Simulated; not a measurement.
# Timings for C2H4ClSi: HF and r²SCAN

C2H4ClSi (SMILES [SiH3]C=[C-]Cl) has 8 atoms, and is taken here with a charge of −1 and with spin multiplicity 1. A run at the r²SCAN-D4/def2-SVPD level (123 basis functions) finished in 2.2 s, on 2 threads of an Arm Neoverse V2. Every run below took under ten seconds.

Neighbour distances include: C–Cl 1.88 Å, Si–C 1.85 Å, C–C 1.35 Å, Si–H 1.47 to 1.49 Å. Single points, run with an electronic-structure code. Hardware for each run: 2 threads of an Arm Neoverse V2.
- r²SCAN-D4 (def2-SVPD, 123 functions; no search from other starts): 2.2 s; energy −827.88608 hartree
- HF (STO-3G, 32 functions): 0.10 s; energy −817.11807 hartree

No ratio is drawn from the two times, since the runs differ in settings.

The r²SCAN-D4/def2-SVPD run was launched with `dft run input.yaml --threads 2 --pin off --max-ram 4350MiB --events-out events.jsonl --progress --plain --runs-dir runs`.

Each time is the wall time of a single run on a shared host, where other jobs can slow it. The program was a development build of December 2026, and later builds may differ in speed. Unless noted, its times include a search for a lower state from other starts. Results belong to these settings; their convergence is not shown here.
